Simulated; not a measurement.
# Timings for CHAlGa: PBE, CCSDT(Q) and more

CHAlGa has 4 atoms, and is taken here as neutral and with spin multiplicity 2. A run at the CCSDT(Q)/cc-pVDZ level (64 basis functions) needed 1.9 min, on 1 thread of an Arm Neoverse V1. Every run below took under five minutes.

Neighbour distances: Ga–Al 2.80 Å, Ga–C 1.86 Å, Al–C 1.82 Å, Al–H 1.58 Å. Single points, run with an electronic-structure code. Settings: cc-pVDZ (64 functions). Each run used 1 thread of an Arm Neoverse V1.

| Method | Energy (hartree) | Correlation energy (hartree) | Dipole (D) | Wall time | Notes |
| --- | --- | --- | --- | --- | --- |
| BLYP | −2205.88996 | – | – | 7.5 s | unrestricted |
| PBE | −2205.34840 | – | – | 7.5 s | unrestricted |
| B97M-V | −2205.39655 | – | – | 31 s | unrestricted |
| r²SCAN | −2205.76027 | – | 2.11 | 21 s | unrestricted; also forces |
| HF | −2203.44972 | – | – | 6.5 s | unrestricted |
| B3LYP | −2205.89319 | – | – | 4.9 s | unrestricted |
| PBE0 | −2205.40478 | – | 2.16 | 7.0 s | unrestricted; also forces |
| ωB97M-V | −2205.68642 | – | 2.26 | 24 s | unrestricted; also forces |
| B2PLYP | −2205.24736 | – | – | 16 s | 20 frozen orbitals; unrestricted |
| MP2 | −2203.68722 | −0.23751 | – | 13 s | 15 frozen orbitals; unrestricted; also forces |
| RPA@PBE | −2203.82838 | −0.42417 | – | 13 s | 20 frozen orbitals; unrestricted |
| MRCISD+Q(9,9) | −2203.72199 | – | – | 25 s | frozen core; restricted open-shell |
| CCSD(T) | −2203.72274 | −0.28805 | – | 24 s | 20 frozen orbitals; restricted open-shell; also forces |
| CCSDT(Q) | −2203.72601 | −0.27629 | – | 1.9 min | 20 frozen orbitals; unrestricted |

No ratio to PBE is drawn for the higher levels, because of different settings or searches for a lower state. ⟨S²⟩ of the unrestricted determinant reaches 1.17, against 0.75 for a pure spin state. The T1 diagnostic reaches 0.084, so coupled cluster is less dependable here than usual.

The CCSDT(Q) run was launched with `dft run in.yaml --threads 1 --pin off --events-out ev --progress --plain --max-ram 2393MiB`.

Each time is the wall time of a single run on a host shared with other jobs, which makes it rough. The program was a development build of December 2026, and later builds may differ in speed. Unless noted, its times include a search for a lower state from other starts. The results hold for the settings shown, and need not be converged.
